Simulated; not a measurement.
C28H16S7 at 3 levels of theory: results, times and hardware

C28H16S7 (SMILES c1csc(-c2ccc(-c3ccc(-c4ccc(-c5ccc(-c6ccc(-c7cccs7)s6)s5)s4)s3)s2)c1) has 51 atoms, and is taken here as neutral and with spin multiplicity 3, which need not be its ground state. A run at the PBE0-D4/def2-SVP level (598 basis functions) finished in 22 s, on one NVIDIA H100 GPU and 2 threads of an AMD EPYC 7R13 (Zen 3). Every run below took under a minute.

Neighbour distances: C–S 1.72 to 1.75 Å, C–C 1.38 to 1.44 Å, C–H 1.09 Å. Single points, run with an electronic-structure code. Settings: unrestricted; no search from other starts; density fitting. Each run used one NVIDIA H100 GPU and 2 threads of an AMD EPYC 7R13 (Zen 3).

Method   Basis                     Energy (hartree)  Wall time  Notes
PBE-D4   def2-SVP (598 functions)  −3859.83379       18 s       started from an earlier run
HF       cc-pVDZ (598 functions)   −3852.32049       26 s
PBE0-D4  def2-SVP (598 functions)  −3860.10332       22 s

No ratio to PBE-D4/def2-SVP is drawn for PBE0-D4/def2-SVP, since the runs differ in settings. ⟨S²⟩ of the unrestricted determinant reaches 4.89, against 2.00 for a pure spin state. A busy host probably lengthened the runs of PBE-D4/def2-SVP and HF/cc-pVDZ.

The PBE0-D4/def2-SVP run was launched with:
    dft run in.yaml --threads 2 --pin off --events-out ev --progress --plain --max-ram 32768MiB --backend cuda --devices 0, --max-vram 18GiB

Each time is the wall time of a single run on a host shared with other jobs, which makes it rough. Other jobs may have used the GPU too. The program was a development build of December 2026, and later builds may differ in speed. Results belong to these settings; their convergence is not shown here.
